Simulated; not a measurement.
# Ti2F6: results and run times by method

Ti2F6 has 8 atoms, and is taken here as neutral and with spin multiplicity 1. A run at the MP2/def2-TZVP level (276 basis functions) took 20 s, on 4 threads of an AMD EPYC 7B13 (Zen 3), building on an earlier run.

Neighbour distances: Ti–Ti 2.75 Å, Ti–F 1.75 to 2.17 Å. Single points, run with an electronic-structure code. Settings: def2-TZVP (276 functions); no search from other starts; started from an earlier run. Each one ran with 4 threads of an AMD EPYC 7B13 (Zen 3).

| Method | Energy (hartree) | Correlation energy (hartree) | HOMO–LUMO gap (eV) | Dipole (D) | Wall time | Notes |
| --- | --- | --- | --- | --- | --- | --- |
| PBE-D4 | −2297.74352 | – | 1.39 | 2.73 | 3.8 s | also forces |
| r²SCAN-D4 | −2298.42877 | – | 1.84 | – | 6.0 s |  |
| HF | −2294.09815 | – | 9.69 | – | 5.5 s |  |
| BHLYP-D4 | −2298.39124 | – | 5.79 | – | 7.5 s |  |
| PBE0-D4 | −2297.72298 | – | 3.86 | – | 6.0 s |  |
| r²SCAN0-D4 | −2298.24893 | – | 4.09 | – | 9.5 s |  |
| MP2 | −2296.37518 | −2.27700 | – | – | 20 s | 16 frozen orbitals |

No ratio to PBE-D4 is drawn for the higher levels, since the runs differ in settings.

The MP2 run was launched with `dft run in.yaml --threads 4 --pin off --events-out ev --progress --plain --max-ram 4787MiB`.

Each time is the wall time of a single run on a shared host, where other jobs can slow it. The program was a development build of December 2026, and later builds may differ in speed. The results hold for the settings shown, and need not be converged.
